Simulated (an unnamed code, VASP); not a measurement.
# Ti9N9 at 2 levels of theory: results, times and hardware

The system is a slab of composition Ti9N9. A relaxation of the atoms at the r²SCAN+rVV10 level (18 atoms, 16×16×1 k mesh) finished in 4.0 min in the unnamed code, on 4 threads of an Intel Xeon Platinum 8488C (Sapphire Rapids).

Starting cell: 18 atoms, edges of 2.988, 2.988 and 30.902 Å, angles of 90°. Relaxation of the atoms, computed with the unnamed code. Settings: plane waves to 500 eV with PAW (an earlier set); a 16×16×1 k mesh; no spin polarisation. r²SCAN+rVV10 took 4.0 min on 4 threads of an Intel Xeon Platinum 8488C (Sapphire Rapids). Result: no gap.

Another structure of this composition, at the start: 18 atoms, edges of 3.003, 3.003 and 30.987 Å, angles of 90°. Relaxation of the atoms, run with VASP 6.6.1. Settings: plane waves to 520 eV with PAW (N, Ti_sv); a 9×9×1 k mesh; no spin polarisation; PBE. Result: no gap.

The r²SCAN+rVV10 run was launched with `dft run input.yaml --threads 4 --pin off --max-ram 10240MiB --backend cpu --events-out ev --progress --plain --runs-dir out`.

Times are wall-clock times, each measured once on a host shared with other jobs, which makes it rough. The times of the unnamed code are those of a development build of December 2026. The results hold for the settings shown, and need not be converged.
